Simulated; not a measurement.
# Timings for Mg3O2: PBE, RPA@PBE and more

Mg3O2 has 5 atoms, and is taken here as neutral and with spin multiplicity 3, which need not be its ground state. A run at the RPA@PBE/def2-TZVP level (158 basis functions) took 3.6 s, on 4 threads of an Arm Neoverse V2, building on an earlier run. Every run below took under ten seconds.

Neighbour distances: Mg–Mg 2.64 Å, Mg–O 1.87 to 1.99 Å. Single points, computed with an electronic-structure code. Settings: def2-TZVP (158 functions); unrestricted; no search from other starts; started from an earlier run. Each one ran with 4 threads of an Arm Neoverse V2.

| Method | Energy (hartree) | Correlation energy (hartree) | Wall time | Notes |
| --- | --- | --- | --- | --- |
| PBE-D4 | −750.32668 | – | 1.9 s |  |
| revPBE-D4 | −750.67169 | – | 1.9 s |  |
| r²SCAN-D4 | −750.69907 | – | 4.2 s |  |
| HF | −748.70143 | – | 6.0 s |  |
| BHLYP-D4 | −750.76280 | – | 3.3 s |  |
| PBE0-D4 | −750.35995 | – | 2.7 s |  |
| ωB97M-V | −750.75458 | – | 8.5 s |  |
| B2PLYP | −750.55507 | – | 3.7 s | 5 frozen orbitals |
| MP2 | −749.69988 | −0.99843 | 5.5 s | 5 frozen orbitals |
| RPA@PBE | −750.25002 | −1.61811 | 3.6 s | 5 frozen orbitals |

No ratio to PBE-D4 is drawn for the higher levels, because of a start from an earlier run. ⟨S²⟩ of the unrestricted determinant reaches 2.79, against 2.00 for a pure spin state.

The RPA@PBE run was launched with `dft run in.yaml --threads 4 --pin off --events-out ev --progress --plain --max-ram 3916MiB`.

Times are wall-clock times, each measured once on a host shared with other jobs, which makes it rough. The program was a development build of December 2026, and later builds may differ in speed. The results hold for the settings shown, and need not be converged.
